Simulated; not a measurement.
# How long does CCSD(T) take for C3H5Al?

C3H5Al (SMILES [AlH2][CH]1C=C1) has 9 atoms, and is taken here as neutral and with spin multiplicity 1. A run at the CCSD(T)/def2-TZVPP level (205 basis functions) finished in 17 s, on 2 threads of an AMD EPYC 9R45 (Zen 5). Every run below took under a minute.

Neighbour distances: Al–C 1.94 Å, C–C 1.28 to 1.54 Å, Al–H 1.59 Å, C–H 1.08 to 1.10 Å. Single points, run with an electronic-structure code. Settings: def2-TZVPP (205 functions). Hardware for each run: 2 threads of an AMD EPYC 9R45 (Zen 5).

| Method | Energy (hartree) | Correlation energy (hartree) | HOMO–LUMO gap (eV) | Wall time | Notes |
| --- | --- | --- | --- | --- | --- |
| PBE-D4 | −359.38517 | – | – | 0.90 s |  |
| r²SCAN-D4 | −359.57633 | – | – | 1.6 s |  |
| B3LYP-D4 | −359.71766 | – | – | 1.1 s |  |
| PBE0-D4 | −359.42101 | – | 5.16 | 1.2 s |  |
| ωB97M-V | −359.60374 | – | – | 3.1 s |  |
| CCSD(T) | −358.97741 | −0.62135 | – | 17 s | 8 frozen orbitals |

On like hardware and at like settings, ωB97M-V took about 2.0 times as long as r²SCAN-D4, and CCSD(T) about 11 times.

The CCSD(T) run was launched with `dft run in.yaml --threads 2 --pin off --events-out ev --progress --plain --max-ram 4352MiB`.

Each time is the wall time of a single run on a host shared with other jobs, which makes it rough. The program was a development build of December 2026, and later builds may differ in speed. Unless noted, its times include a search for a lower state from other starts. The results hold for the settings shown, and need not be converged.
